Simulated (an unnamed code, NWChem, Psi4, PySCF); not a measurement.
# The cost of calculations on SiH2Cl

SiH2Cl (SMILES [SiH2]Cl) has 4 atoms, and is taken here as neutral and with spin multiplicity 2.

Neighbour distances: Si–Cl 2.02 Å, Si–H 1.45 Å. Single points, run with the unnamed code. Settings: STO-3G (20 functions); unrestricted. Each run used 1 thread of an AMD EPYC 7R43 (Zen 3).

| Method | Energy (hartree) | Correlation energy (hartree) | Wall time | Notes |
| --- | --- | --- | --- | --- |
| BLYP | −742.39938 | – | 1.5 s |  |
| PBE | −742.12254 | – | 1.6 s |  |
| r²SCAN | −742.46710 | – | 3.9 s |  |
| HF | −741.34051 | – | 0.18 s |  |
| B3LYP | −742.49471 | – | 1.6 s |  |
| HSE06 | −742.23030 | – | 2.0 s |  |
| ωB97M-V | −742.56174 | – | 16 s |  |
| B2PLYP | −742.18681 | – | 1.9 s | 10 frozen orbitals |
| MP2 | −741.37334 | −0.03283 | 0.18 s | 10 frozen orbitals |
| RPA@PBE | −741.41776 | −0.08992 | 1.8 s | 10 frozen orbitals |
| CCSD(T) | −741.38930 | −0.04879 | 0.30 s | 10 frozen orbitals |
| CCSDT | −741.38954 | −0.04902 | 0.62 s | 10 frozen orbitals |
| CCSDT(Q) | −741.38954 | −0.04903 | 0.85 s | 10 frozen orbitals |
| CCSDTQ | −741.38954 | −0.04903 | 35 s | 10 frozen orbitals |
| full CI | −741.38954 | – | 0.38 s | 10 frozen orbitals |

No ratio to PBE is drawn for the higher levels, because of different settings or searches for a lower state. CCSDTQ lies 0.24 millihartree below CCSD(T).

The geometry is the same as above. Single points, computed with PySCF 2.14.0. Settings: STO-3G (20 functions); unrestricted. Hardware for each run: 1 thread of an Arm Neoverse V2.

| Method | Energy (hartree) | Correlation energy (hartree) | Dipole (D) | Notes |
| --- | --- | --- | --- | --- |
| PBE | −742.12253 | – | 2.27 |  |
| r²SCAN | −742.46709 | – | 2.42 |  |
| PBE0 | −742.24431 | – | 2.50 |  |
| B2PLYP | −742.18681 | – | – | 10 frozen orbitals |
| MP2 | −741.37334 | −0.03283 | – | 10 frozen orbitals |
| CISD | −741.38781 | −0.04730 | – | 10 frozen orbitals |
| CCSD(T) | −741.38930 | −0.04879 | – | 10 frozen orbitals |
| CCSDT | −741.38954 | −0.04902 | – | 10 frozen orbitals |

CCSDT lies 0.24 millihartree below CCSD(T).

The geometry is the same as above. Single points, computed with Psi4 1.11. Settings: unrestricted.

| Method | Basis | Energy (hartree) | Correlation energy (hartree) | Dipole (D) | Hardware | Notes |
| --- | --- | --- | --- | --- | --- | --- |
| PBE | cc-pVTZ (96 functions) | −750.56991 | – | 0.90 | 1 thread, Intel Xeon Platinum 8259CL (Cascade Lake) | also forces |
| r²SCAN | cc-pVTZ (96 functions) | −750.85743 | – | 0.98 | 1 thread, Intel Xeon Platinum 8259CL (Cascade Lake) | also forces |
| B3LYP | 6-31G* (42 functions) | −750.87827 | – | 1.37 | 1 thread, Intel Xeon 6975P-C (Granite Rapids) | Cartesian functions |
| CCSD(T) | 6-31G (30 functions) | −749.59139 | −0.10355 | – | 1 thread, Intel Xeon Platinum 8375C (Ice Lake) | 10 frozen orbitals |

No ratio to PBE/cc-pVTZ is drawn for r²SCAN/cc-pVTZ, B3LYP/6-31G* or CCSD(T)/6-31G, since the runs differ in hardware or settings. A busy host probably lengthened the run of CCSD(T)/6-31G.

The geometry is the same as above. Single points, computed with NWChem 7.3.0. Settings: unrestricted. Each one ran with 1 thread of an AMD EPYC 9R45 (Zen 5).

| Method | Basis | Energy (hartree) | Correlation energy (hartree) | Dipole (D) | Notes |
| --- | --- | --- | --- | --- | --- |
| PBE | pcseg-1 (46 functions) | −750.51059 | – | 1.25 | also forces |
| HF | pcseg-1 (46 functions) | −749.54143 | – | 1.71 | also forces |
| B3LYP | 6-31G* (42 functions) | −750.87827 | – | 1.37 | Cartesian functions; also forces |
| MP2 | pcseg-1 (46 functions) | −749.74988 | −0.20844 | – | 10 frozen orbitals; also forces |
| CCSD(T) | 6-31+G* (48 functions) | −749.78673 | −0.22648 | – | 10 frozen orbitals |

No ratio to PBE/pcseg-1 is drawn for B3LYP/6-31G*, MP2/pcseg-1 or CCSD(T)/6-31+G*, since the runs differ in settings.

The CCSD(T)/6-31+G* run was launched with `nwchem clh2si.nw > clh2si.out`.

Each time is the wall time of a single run on a shared host, where other jobs can slow it. The unnamed code was a development build of December 2026, and later builds may differ in speed. Unless noted, its times include a search for a lower state from other starts. Results belong to these settings; their convergence is not shown here.
